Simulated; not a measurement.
# Timings for Na4Li: PBE, CCSD(T) and more

Na4Li has 5 atoms, and is taken here as neutral and with spin multiplicity 2. A run at the CCSD(T)/def2-TZVPP level (147 basis functions) needed 3.0 min, on 4 threads of an Arm Neoverse V2, building on an earlier run. Every run below took under five minutes.

Neighbour distances: Na–Na 3.43 to 3.60 Å, Na–Li 3.18 to 3.20 Å. Single points, run with an electronic-structure code. Settings: unrestricted; no search from other starts. Each run used 4 threads of an Arm Neoverse V2.

| Method | Basis | Energy (hartree) | Correlation energy (hartree) | Dipole (D) | Wall time | Notes |
| --- | --- | --- | --- | --- | --- | --- |
| PBE | def2-TZVP (142 functions) | −656.21175 | – | 0.56 | 2.8 s | started from an earlier run; also forces |
| revPBE | def2-TZVP (142 functions) | −656.53461 | – | – | 2.8 s | started from an earlier run |
| B97M-V | def2-TZVP (142 functions) | −656.55786 | – | – | 9.5 s | started from an earlier run |
| r²SCAN | def2-TZVP (142 functions) | −656.55495 | – | – | 16 s | started from an earlier run |
| HF | 6-31G (61 functions) | −654.82288 | – | – | 0.45 s |  |
| CAM-B3LYP | def2-TZVP (142 functions) | −656.63043 | – | – | 4.1 s | started from an earlier run |
| PBE0 | def2-TZVP (142 functions) | −656.26952 | – | – | 3.5 s | started from an earlier run |
| r²SCANh | def2-TZVP (142 functions) | −656.54382 | – | – | 17 s | started from an earlier run |
| B2PLYP | def2-TZVP (142 functions) | −656.39927 | – | – | 4.7 s | 4 frozen orbitals; started from an earlier run |
| MP2 | def2-TZVP (142 functions) | −655.59538 | −0.72649 | – | 3.3 s | 4 frozen orbitals; started from an earlier run |
| RPA@PBE | def2-TZVP (142 functions) | −656.01792 | −1.17703 | – | 4.4 s | 4 frozen orbitals; started from an earlier run |
| CCSD(T) | def2-TZVPP (147 functions) | −655.66172 | −0.79239 | – | 3.0 min | 4 frozen orbitals; started from an earlier run |

No ratio to PBE/def2-TZVP is drawn for the higher levels, since the runs differ in settings. ⟨S²⟩ of the unrestricted determinant reaches 1.42, against 0.75 for a pure spin state. The T1 diagnostic reaches 0.050, so coupled cluster is less dependable here than usual.

The CCSD(T)/def2-TZVPP run was launched with `dft run in.yaml --threads 4 --pin off --events-out ev --progress --plain --max-ram 3916MiB`.

Each time is the wall time of a single run on a host shared with other jobs, which makes it rough. The times of the program are those of a development build of December 2026. The results hold for the settings shown, and need not be converged.
